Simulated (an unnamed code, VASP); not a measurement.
# How long does HSE06 take for In3Ga6Sb6As3?

The system is an interface cell of composition In3Ga6Sb6As3. A run at the HSE06+SOC level (18 atoms, 4×4×1 k mesh) needed 69 s in the unnamed code, on one NVIDIA GB200 GPU and 8 threads of an Arm Neoverse V2.

Cell: 18 atoms, edges of 4.304, 4.304 and 31.797 Å, angles of 90°, 90° and 120°. Single point with forces, populations and analysis of states, run with the unnamed code. Settings: plane waves to 420 eV with PAW; a 4×4×1 k mesh; noncollinear spin. HSE06+SOC took 69 s on one NVIDIA GB200 GPU and 8 threads of an Arm Neoverse V2. Result: gap 0.11 eV, largest force 0.101 eV/Å.

The cell is the same as above. Single point with forces, stress and fields on a grid, computed with VASP 6.6.1. Settings: plane waves to 400 eV with PAW (As, Ga_d, In_d, Sb); a 6×6×1 k mesh; no spin polarisation; PBEsol. Result: gap 0.08 eV, largest force 0.035 eV/Å.

The HSE06+SOC run was launched with `dft run in.yaml --threads 8 --pin off --max-ram 118750MiB --runs-dir r --events-out ev --progress --plain --backend cuda --devices 0, --max-vram 170GiB`.

Times are wall-clock times, each measured once on a shared host, where other jobs can slow it. Other jobs may have used the GPU too. The times of the unnamed code are those of a development build of December 2026. With spin, its times can include a search for a lower state. Gaps lie between the cell's highest filled and lowest empty level on the k mesh. Results belong to these settings; their convergence is not shown here.
